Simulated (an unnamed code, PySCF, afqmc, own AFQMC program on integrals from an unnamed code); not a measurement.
# CHN: results and run times by method

CHN has 3 atoms, and is taken here as neutral and with spin multiplicity 3, which need not be its ground state. A run at the CCSD(T)/def2-QZVPP level (144 basis functions) needed 11 s in the unnamed code, on 4 threads of an Arm Neoverse V2.

Neighbour distances: C–N 1.16 Å, N–H 1.00 Å. Single points, run with the unnamed code.

| Method | Basis | Energy (hartree) | Correlation energy (hartree) | Dipole (D) | Wall time | Hardware | Notes |
| --- | --- | --- | --- | --- | --- | --- | --- |
| PBE | cc-pVDZ (33 functions) | −93.06926 | – | – | 1.3 s | 1 thread, AMD EPYC 7B13 (Zen 3) | unrestricted |
| r²SCAN | cc-pVDZ (33 functions) | −93.13576 | – | 1.22 | 1.2 s | 1 thread, AMD EPYC 7B13 (Zen 3) | unrestricted; also forces |
| HF | cc-pVDZ (33 functions) | −92.67361 | – | – | 0.24 s | 1 thread, AMD EPYC 7B13 (Zen 3) | unrestricted |
| B3LYP | cc-pVDZ (33 functions) | −93.18251 | – | – | 0.51 s | 1 thread, AMD EPYC 7B13 (Zen 3) | unrestricted |
| HSE06 | cc-pVDZ (33 functions) | −93.07031 | – | – | 0.57 s | 1 thread, AMD EPYC 7B13 (Zen 3) | unrestricted |
| PBE0 | cc-pVDZ (33 functions) | −93.07519 | – | 1.25 | 0.51 s | 1 thread, AMD EPYC 7B13 (Zen 3) | unrestricted; also forces |
| B2PLYP | cc-pVDZ (33 functions) | −93.08915 | – | – | 0.54 s | 1 thread, AMD EPYC 7B13 (Zen 3) | 2 frozen orbitals; unrestricted |
| MP2 | cc-pVDZ (33 functions) | −92.90150 | −0.22793 | – | 0.09 s | 1 thread, AMD EPYC 7B13 (Zen 3) | 2 frozen orbitals; unrestricted; no search from other starts; density fitting |
| RPA@PBE | cc-pVDZ (33 functions) | −93.04434 | −0.38667 | – | 2.3 s | 1 thread, AMD EPYC 7B13 (Zen 3) | 2 frozen orbitals; unrestricted |
| MRCISD+Q(4,4) | def2-SVP (33 functions) | −92.85385 | – | – | 1.2 s | 1 thread, AMD EPYC 7B13 (Zen 3) | frozen core; restricted open-shell |
| CCSD(T) | cc-pVDZ (33 functions) | −92.93236 | −0.25875 | – | 2.1 s | 1 thread, AMD EPYC 7B13 (Zen 3) | 2 frozen orbitals; unrestricted; also forces |
| CCSD(T) | def2-QZVPP (144 functions) | −93.05292 | −0.33914 | – | 11 s | 4 threads, Arm Neoverse V2 | 2 frozen orbitals; unrestricted |
| CCSDT | 6-31G (20 functions) | −92.80149 | −0.17015 | – | 4.8 s | 1 thread, AMD EPYC 7B13 (Zen 3) | 2 frozen orbitals; unrestricted; also forces |
| CCSDT(Q) | cc-pVDZ (33 functions) | −92.93404 | −0.26043 | – | 8.5 s | 1 thread, AMD EPYC 7B13 (Zen 3) | 2 frozen orbitals; unrestricted |
| CCSDTQ | 6-31G (20 functions) | −92.80201 | −0.17067 | – | 46 s | 1 thread, Arm Neoverse V1 | 2 frozen orbitals; unrestricted |

No ratio to PBE/cc-pVDZ is drawn for the higher levels, because of different hardware or settings or searches for a lower state. ⟨S²⟩ of the unrestricted determinant reaches 2.17, against 2.00 for a pure spin state. CCSDT(Q)/cc-pVDZ lies 1.68 millihartree below CCSD(T)/cc-pVDZ.

Another geometry was used too. Neighbour distances: C–N 1.25 Å, N–H 1.04 Å. The geometry need not be a minimum. Single points, computed with afqmc (an in-house AFQMC program). Settings: cc-pVDZ (33 functions); unrestricted; 10 correlated electrons; integrals made beforehand.

| Method | Energy (hartree) | Notes |
| --- | --- | --- |
| AFQMC/HF | −93.00446 | phaseless, with the HF trial state; statistical error 1.92 millihartree |
| AFQMC/HF | −92.99868 | phaseless, with the HF trial state; statistical error 0.93 millihartree |

The geometry is the same as just above. Single points, computed with the unnamed code. Settings: unrestricted.

| Method | Basis | Energy (hartree) | Correlation energy (hartree) | Wall time | Hardware | Notes |
| --- | --- | --- | --- | --- | --- | --- |
| PBE | cc-pVDZ (33 functions) | −93.13150 | – | 0.39 s | 1 thread, AMD EPYC 7R13 (Zen 3) |  |
| CCSD(T) | def2-TZVPP (76 functions) | −93.08313 | −0.32233 | 28 s | 1 × NVIDIA H100 + 1 thread, AMD EPYC 7R13 (Zen 3) | 2 frozen orbitals |
| CCSDTQ | cc-pVDZ (33 functions) | −93.00041 | −0.26763 | 78 s | 1 × NVIDIA H100 + 2 threads, AMD EPYC 7R13 (Zen 3) | 2 frozen orbitals |

No ratio to PBE/cc-pVDZ is drawn for CCSD(T)/def2-TZVPP or CCSDTQ/cc-pVDZ, since the runs differ in hardware or settings. ⟨S²⟩ of the unrestricted determinant reaches 2.29, against 2.00 for a pure spin state. The T1 diagnostic reaches 0.075, so coupled cluster is less dependable here than usual.

Neighbour distances: C–N 1.16 Å, N–H 1.00 Å. Single points, run with PySCF 2.14.0. Settings: STO-6G (11 functions); unrestricted. Hardware for each run: 1 thread of an AMD EPYC 9R45 (Zen 5).

| Method | Energy (hartree) | Correlation energy (hartree) | Dipole (D) | Notes |
| --- | --- | --- | --- | --- |
| PBE | −92.71983 | – | 0.80 |  |
| r²SCAN | −92.79922 | – | 0.72 |  |
| PBE0 | −92.73498 | – | 0.74 |  |
| B2PLYP | −92.69815 | – | – | 2 frozen orbitals |
| MP2 | −92.41365 | −0.07028 | – | 2 frozen orbitals |
| CISD | −92.44045 | −0.09708 | – | 2 frozen orbitals |
| CCSD(T) | −92.44614 | −0.10277 | – | 2 frozen orbitals |
| CCSDT | −92.44667 | −0.10331 | – | 2 frozen orbitals |

No ratio to PBE is drawn for the higher levels, because of a very short run. ⟨S²⟩ of the unrestricted determinant reaches 2.21, against 2.00 for a pure spin state. CCSDT lies 0.53 millihartree below CCSD(T).

The CCSD(T)/def2-QZVPP run was launched with `dft run in.yaml --threads 4 --pin off --events-out ev --progress --plain --max-ram 9574MiB`.

Times are wall-clock times, each measured once on a host shared with other jobs, which makes it rough. Other jobs may have used the GPU too. The times of the unnamed code are those of a development build of December 2026. Unless noted, its times include a search for a lower state from other starts. Results belong to these settings; their convergence is not shown here.
